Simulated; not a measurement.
What PBE and PBE0 cost for C8H10AuF3O2

C8H10AuF3O2 has 24 atoms, and is taken here with a charge of −1 and with spin multiplicity 2. A run at the PBE0-D4/def2-SVP level (264 basis functions) took 33 s, on 6 threads of an Intel Xeon at 2.5 GHz.

Neighbour distances include: Au–O 2.19 Å, Au–C 2.09 to 2.11 Å, C–F 1.34 to 1.36 Å, C–O 1.27 to 1.28 Å. Single points, computed with an electronic-structure code. Settings: def2-SVP (264 functions); unrestricted; no search from other starts; core potential. Hardware for each run: 6 threads of an Intel Xeon at 2.5 GHz.

Method      Energy (hartree)  Wall time  Notes
PBE-D4      −895.26594        14 s       started from an earlier run
PBE0-D4     −895.23538        33 s
r²SCANh-D4  −895.65155        38 s       started from an earlier run

No ratio to PBE-D4 is drawn for PBE0-D4 or r²SCANh-D4, because of different settings or a start from an earlier run. The highest filled level lies above zero in at least one run, where the extra charge is then held only by the finite basis.

The PBE0-D4 run was launched with:
    dft run in.yaml --threads 6 --pin off --events-out ev --progress --plain --max-ram 7833MiB

Times are wall-clock times, each measured once on a shared host, where other jobs can slow it. The times of the program are those of a development build of December 2026. Results belong to these settings; their convergence is not shown here.
